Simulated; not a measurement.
# The cost of calculations on Li3H3

Li3H3 has 6 atoms, and is taken here with a charge of −2 and with spin multiplicity 1. A run at the ωB97M-V/pcseg-2 level (87 basis functions) took 2.8 s, on 4 threads of an Arm Neoverse V1. Every run below took under ten seconds.

Neighbour distances: Li–Li 2.45 to 3.04 Å, Li–H 1.76 to 1.98 Å. Single point, computed with an electronic-structure code. Settings: STO-3G (18 functions); no search from other starts. r²SCAN took 1.4 s on 4 threads of an Arm Neoverse V1. Result: energy −23.67580 hartree.

Another geometry was used too. Neighbour distances: Li–Li 2.45 to 3.17 Å, Li–H 1.54 to 1.88 Å. The geometry need not be a minimum. Single point with forces, run with an electronic-structure code. Settings: pcseg-2 (87 functions); no search from other starts. ωB97M-V took 2.8 s on 4 threads of an Arm Neoverse V1. Result: energy −24.17455 hartree.

The ωB97M-V/pcseg-2 run was launched with `dft run in.yaml --threads 4 --pin off --events-out ev --progress --plain --max-ram 3916MiB`.

Each time is the wall time of a single run on a shared host, where other jobs can slow it. The program was a development build of December 2026, and later builds may differ in speed. The results hold for the settings shown, and need not be converged.
